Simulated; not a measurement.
# Timings for GaBH2SClF: BLYP, CCSD(T) and more

GaBH2SClF (SMILES [F][GaH][B](S)Cl) has 7 atoms, and is taken here as neutral and with spin multiplicity 1. A run at the CCSD(T)/def2-TZVPP level (222 basis functions) took 2.0 min, on 4 threads of an Arm Neoverse V2.

Neighbour distances include: Ga–F 1.78 Å, Ga–B 2.09 Å, B–Cl 1.75 Å, B–S 1.77 Å. Single points, computed with an electronic-structure code. Each run used 4 threads of an Arm Neoverse V2.

| Method | Basis | Energy (hartree) | Correlation energy (hartree) | HOMO–LUMO gap (eV) | Dipole (D) | Wall time | Notes |
| --- | --- | --- | --- | --- | --- | --- | --- |
| BLYP-D4 | def2-TZVPP (222 functions) | −2909.38931 | – | 3.15 | – | 1.9 s |  |
| revPBE-D4 | def2-TZVPP (222 functions) | −2909.00837 | – | 3.18 | – | 1.9 s |  |
| B97M-V | def2-TZVPP (222 functions) | −2908.71629 | – | 3.56 | – | 7.5 s |  |
| r²SCAN-D4 | def2-TZVPP (222 functions) | −2909.20621 | – | 3.53 | 0.93 | 4.5 s | also forces |
| CAM-B3LYP-D4 | def2-TZVPP (222 functions) | −2909.43617 | – | 7.42 | – | 3.6 s |  |
| HSE06-D4 | def2-TZVPP (222 functions) | −2908.63853 | – | 4.33 | – | 3.5 s |  |
| PBE0-D4 | def2-TZVPP (222 functions) | −2908.66020 | – | 5.10 | – | 3.1 s |  |
| PBE-QIDH | def2-TZVPP (222 functions) | −2908.13179 | – | – | – | 5.0 s | 21 frozen orbitals |
| MP2 | def2-QZVPP (403 functions) | −2907.06981 | −1.25171 | – | – | 16 s | 21 frozen orbitals |
| RPA@PBE | def2-TZVPP (222 functions) | −2907.16210 | −1.49722 | – | – | 4.5 s | 21 frozen orbitals |
| CCSD(T) | def2-TZVPP (222 functions) | −2906.76160 | −1.01323 | – | – | 2.0 min | 21 frozen orbitals |

With matching settings and hardware, PBE-QIDH/def2-TZVPP took about 2.7 times as long as BLYP-D4/def2-TZVPP, RPA@PBE/def2-TZVPP about 2.4 times and CCSD(T)/def2-TZVPP about 65 times. No ratio to BLYP-D4/def2-TZVPP is drawn for r²SCAN-D4/def2-TZVPP or MP2/def2-QZVPP, since the runs differ in settings.

The CCSD(T)/def2-TZVPP run was launched with `dft run in.yaml --threads 4 --pin off --events-out ev --progress --plain --max-ram 10444MiB`.

Times are wall-clock times, each measured once on a shared host, where other jobs can slow it. The times of the program are those of a development build of December 2026. Unless noted, its times include a search for a lower state from other starts. The results hold for the settings shown, and need not be converged.
